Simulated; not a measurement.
# MgSiH2F: results and run times by method

MgSiH2F has 5 atoms, and is taken here as neutral and with spin multiplicity 2. A run at the CCSD(T)/def2-TZVPP level (133 basis functions) finished in 33 s, on 2 threads of an Intel Xeon Platinum 8488C (Sapphire Rapids). Every run below took under a minute.

Neighbour distances include: Mg–Si 2.67 Å, Si–F 1.81 Å, Mg–F 1.94 Å, Si–H 1.63 Å. Single points, run with an electronic-structure code. Settings: def2-TZVPP (133 functions); unrestricted. Each one ran with 2 threads of an Intel Xeon Platinum 8488C (Sapphire Rapids).
- PBE-D4: 1.4 s; energy −590.29230 hartree
- r²SCAN-D4: 3.2 s; energy −590.56576 hartree
- B3LYP-D4: 2.0 s; energy −590.71193 hartree
- PBE0-D4: 2.0 s; energy −590.33591 hartree
- ωB97M-V: 6.5 s; energy −590.59864 hartree
- CCSD(T) (7 frozen orbitals): 33 s; energy −589.80138 hartree, correlation energy −0.60352 hartree

No ratio to PBE-D4 is drawn for the higher levels, because of different settings or searches for a lower state.

The CCSD(T) run was launched with `dft run in.yaml --threads 2 --pin off --events-out ev --progress --plain --max-ram 4352MiB`.

Times are wall-clock times, each measured once on a host shared with other jobs, which makes it rough. The program was a development build of December 2026, and later builds may differ in speed. Unless noted, its times include a search for a lower state from other starts. The results hold for the settings shown, and need not be converged.
